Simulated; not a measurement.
# B6H9I at 8 levels of theory: results, times and hardware

B6H9I has 16 atoms, and is taken here as neutral and with spin multiplicity 1. A run at the CCSD(T)/def2-SVP level (155 basis functions) needed 27 s, on 4 threads of an Intel Xeon at 2.6 GHz, building on an earlier run. Every run below took under a minute.

Neighbour distances: B–I 2.17 Å, B–B 1.65 to 1.82 Å, B–H 1.19 to 1.39 Å. Single points, run with an electronic-structure code. Settings: no search from other starts; core potential; started from an earlier run. Each run used 4 threads of an Intel Xeon at 2.6 GHz.

| Method | Basis | Energy (hartree) | Correlation energy (hartree) | HOMO–LUMO gap (eV) | Dipole (D) | Wall time | Notes |
| --- | --- | --- | --- | --- | --- | --- | --- |
| PBE-D4 | def2-TZVP (290 functions) | −452.03398 | – | 3.79 | 2.16 | 4.0 s | also forces |
| revPBE-D4 | def2-TZVP (290 functions) | −452.34057 | – | 3.83 | – | 3.0 s |  |
| r²SCAN-D4 | def2-TZVP (290 functions) | −452.31150 | – | 4.20 | – | 5.5 s |  |
| HSE06-D4 | def2-TZVP (290 functions) | −452.09117 | – | 4.92 | – | 5.5 s |  |
| PBE0-D4 | def2-TZVP (290 functions) | −452.10659 | – | 5.68 | – | 4.6 s |  |
| r²SCAN0-D4 | def2-TZVP (290 functions) | −452.28371 | – | 5.93 | – | 6.5 s |  |
| MP2 | def2-TZVP (290 functions) | −451.20264 | −1.20593 | – | – | 6.0 s | 10 frozen orbitals |
| CCSD(T) | def2-SVP (155 functions) | −450.66592 | −0.83191 | – | – | 27 s | 10 frozen orbitals |

No ratio to PBE-D4/def2-TZVP is drawn for the higher levels, since the runs differ in settings.

The CCSD(T)/def2-SVP run was launched with `dft run in.yaml --threads 4 --pin off --events-out ev --progress --plain --max-ram 4787MiB`.

Each time is the wall time of a single run on a host shared with other jobs, which makes it rough. The program was a development build of December 2026, and later builds may differ in speed. The results hold for the settings shown, and need not be converged.
